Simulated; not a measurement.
# How long does CCSD(T) take for CH6AsNO?

CH6AsNO (SMILES CN[AsH]O) has 10 atoms, and is taken here as neutral and with spin multiplicity 1. A run at the CCSD(T)/def2-TZVPP level (225 basis functions) took 3.7 min, on 4 threads of an Arm Neoverse N1. Every run below took under five minutes.

Neighbour distances include: As–O 1.81 Å, As–N 1.82 Å, C–N 1.45 Å, As–H 1.53 Å. Single points, run with an electronic-structure code. Each one ran with 4 threads of an Arm Neoverse N1.

| Method | Basis | Energy (hartree) | Correlation energy (hartree) | HOMO–LUMO gap (eV) | Dipole (D) | Wall time | Notes |
| --- | --- | --- | --- | --- | --- | --- | --- |
| PBE-D4 | def2-TZVPP (225 functions) | −2407.11458 | – | 4.88 | 1.50 | 3.4 s | also forces |
| r²SCAN-D4 | def2-TZVPP (225 functions) | −2407.54522 | – | 5.46 | 1.51 | 7.0 s | also forces |
| PBE0-D4 | def2-TZVPP (225 functions) | −2407.18544 | – | 7.11 | – | 4.1 s |  |
| ωB97M-V | def2-TZVPP (225 functions) | −2407.44913 | – | 11.16 | 1.50 | 16 s | also forces |
| ωB97X-V | def2-TZVPP (225 functions) | −2407.38545 | – | 11.53 | – | 11 s |  |
| B2PLYP | def2-TZVPP (225 functions) | −2407.14379 | – | – | – | 7.5 s | 12 frozen orbitals |
| MP2 | def2-QZVPP (440 functions) | −2406.23691 | −1.23520 | – | – | 30 s | 12 frozen orbitals |
| CCSD(T) | def2-TZVPP (225 functions) | −2405.91318 | −0.96596 | – | – | 3.7 min | 12 frozen orbitals |

With matching settings and hardware, r²SCAN-D4/def2-TZVPP took about 2.1 times as long as PBE-D4/def2-TZVPP, and ωB97M-V/def2-TZVPP about 4.6 times. No ratio to PBE-D4/def2-TZVPP is drawn for the other higher levels, since the runs differ in settings.

The CCSD(T)/def2-TZVPP run was launched with `dft run in.yaml --threads 4 --pin off --events-out ev --progress --plain --max-ram 10444MiB`.

Each time is the wall time of a single run on a host shared with other jobs, which makes it rough. The program was a development build of December 2026, and later builds may differ in speed. Unless noted, its times include a search for a lower state from other starts. Results belong to these settings; their convergence is not shown here.
